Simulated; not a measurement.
# What HF and r²SCAN cost for BSiH3O2

BSiH3O2 (SMILES B=O.O=[SiH2]) has 7 atoms, and is taken here as neutral and with spin multiplicity 1. A run at the r²SCAN-D4/def2-SVP level (75 basis functions) finished in 1.9 s, on 1 thread of an Arm Neoverse V1. Every run below took under ten seconds.

Neighbour distances: Si–O 1.51 Å, B–O 1.19 Å, Si–H 1.46 Å, B–H 1.14 Å. No bond of normal length joins BHO and SiH2O, which come within 2.24 Å. Single points, computed with an electronic-structure code. Hardware for each run: 1 thread of an Arm Neoverse V1.
- r²SCAN-D4 (def2-SVP, 75 functions; no search from other starts): 1.9 s; energy −466.26666 hartree
- HF (STO-3G, 27 functions): 0.14 s; energy −459.34262 hartree

No ratio is drawn from the two times, since the runs differ in settings.

The r²SCAN-D4/def2-SVP run was launched with `dft run input.yaml --threads 1 --pin off --max-ram 2610MiB --events-out events.jsonl --progress --plain --runs-dir runs`.

Each time is the wall time of a single run on a host shared with other jobs, which makes it rough. The program was a development build of December 2026, and later builds may differ in speed. Unless noted, its times include a search for a lower state from other starts. Results belong to these settings; their convergence is not shown here.
